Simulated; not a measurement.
# Zn4O4: results and run times by method

Zn4O4 has 8 atoms, and is taken here as neutral and with spin multiplicity 1. A run at the MP2/def2-TZVP level (316 basis functions) needed 25 s, on 4 threads of an Arm Neoverse V1, building on an earlier run.

Neighbour distances: Zn–Zn 2.42 to 2.76 Å, Zn–O 1.78 to 2.08 Å, O–O 1.51 Å. Single points, run with an electronic-structure code. Settings: def2-TZVP (316 functions); no search from other starts; started from an earlier run. Each run used 4 threads of an Arm Neoverse V1.

| Method | Energy (hartree) | Correlation energy (hartree) | HOMO–LUMO gap (eV) | Dipole (D) | Wall time | Notes |
| --- | --- | --- | --- | --- | --- | --- |
| PBE-D4 | −7417.25282 | – | 2.40 | 2.55 | 9.0 s | also forces |
| revPBE-D4 | −7418.04977 | – | 2.42 | – | 7.5 s |  |
| r²SCAN-D4 | −7418.41254 | – | 2.77 | – | 16 s |  |
| HF | −7410.71208 | – | 8.40 | – | 21 s |  |
| PBE0-D4 | −7417.28181 | – | 4.18 | – | 22 s |  |
| MP2 | −7413.37266 | −2.66050 | – | – | 25 s | 40 frozen orbitals |

No ratio to PBE-D4 is drawn for r²SCAN-D4, PBE0-D4 or MP2, since the runs differ in settings.

The MP2 run was launched with `dft run in.yaml --threads 4 --pin off --events-out ev --progress --plain --max-ram 4787MiB`.

Times are wall-clock times, each measured once on a host shared with other jobs, which makes it rough. The times of the program are those of a development build of December 2026. The results hold for the settings shown, and need not be converged.
